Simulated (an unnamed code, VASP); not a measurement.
# How long does r²SCAN take for Rb3SbCl6?

The system is a crystal of composition Rb3SbCl6. A relaxation of cell and atoms at the r²SCAN+rVV10 level (10 atoms, 4×4×4 k mesh) took 5.9 min in the unnamed code, on 4 threads of an Arm Neoverse V2.

Starting cell: 10 atoms, space group R-3m, edges of 8.123, 8.124 and 8.119 Å, angles of 104.9°, 46.95 Å³ per atom. Relaxation of cell and atoms, run with the unnamed code. Settings: plane waves to 500 eV with PAW; a 4×4×4 k mesh; no spin polarisation. r²SCAN+rVV10 took 5.9 min on 4 threads of an Arm Neoverse V2. Result: relaxed volume 42.15 Å³/atom, gap 3.63 eV.

The cell is the same as at the start above. Single point with forces and stress, computed with VASP 6.6.1. Settings: plane waves to 500 eV with PAW (Cl, Rb_sv, Sb); a 4×4×4 k mesh; no spin polarisation; PBEsol. Result: gap 3.41 eV, pressure 0.0 GPa, largest force 0.014 eV/Å.

The r²SCAN+rVV10 run was launched with `dft run input.yaml --threads 4 --pin off --max-ram 4608MiB --backend cpu --events-out ev --progress --plain --runs-dir out`.

Each time is the wall time of a single run on a host shared with other jobs, which makes it rough. The times of the unnamed code are those of a development build of December 2026. Gaps are read on the k mesh, which can miss the band edges. The results hold for the settings shown, and need not be converged.
